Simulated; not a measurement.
# How long does CCSD(T) take for C3H11GeN?

C3H11GeN (SMILES CC[CH](N)[GeH3]) has 16 atoms, and is taken here as neutral and with spin multiplicity 1. A run at the CCSD(T)/def2-SVP level (143 basis functions) needed 16 s, on 2 threads of an Intel Xeon 6975P-C (Granite Rapids). Every run below took under a minute.

Neighbour distances include: Ge–C 1.99 Å, C–N 1.46 Å, C–C 1.53 to 1.54 Å, Ge–H 1.54 to 1.55 Å. Single points, computed with an electronic-structure code. Each one ran with 2 threads of an Intel Xeon 6975P-C (Granite Rapids).

| Method | Basis | Energy (hartree) | Correlation energy (hartree) | Wall time | Notes |
| --- | --- | --- | --- | --- | --- |
| MP2 | def2-TZVPP (326 functions) | −2250.88724 | −1.01611 | 8.7 s | 13 frozen orbitals |
| CCSD(T) | def2-SVP (143 functions) | −2250.34939 | −0.93493 | 16 s | 13 frozen orbitals |

No cost ratio is given, since the runs differ in settings.

Another geometry was used too. Neighbour distances include: Ge–C 1.99 Å, C–N 1.46 Å, C–C 1.53 Å, Ge–H 1.49 to 1.50 Å. Single point, run with an electronic-structure code. Settings: def2-SVP (143 functions); no search from other starts. r²SCAN-D4 took 1.8 s on 2 threads of an Intel Xeon 6975P-C (Granite Rapids). Result: energy −2252.17006 hartree, HOMO–LUMO gap 6.31 eV.

The CCSD(T)/def2-SVP run was launched with `dft run input.yaml --threads 2 --pin off --max-ram 5220MiB --events-out events.jsonl --progress --plain --runs-dir runs`.

Times are wall-clock times, each measured once on a host shared with other jobs, which makes it rough. The program was a development build of December 2026, and later builds may differ in speed. Unless noted, its times include a search for a lower state from other starts. Results belong to these settings; their convergence is not shown here.
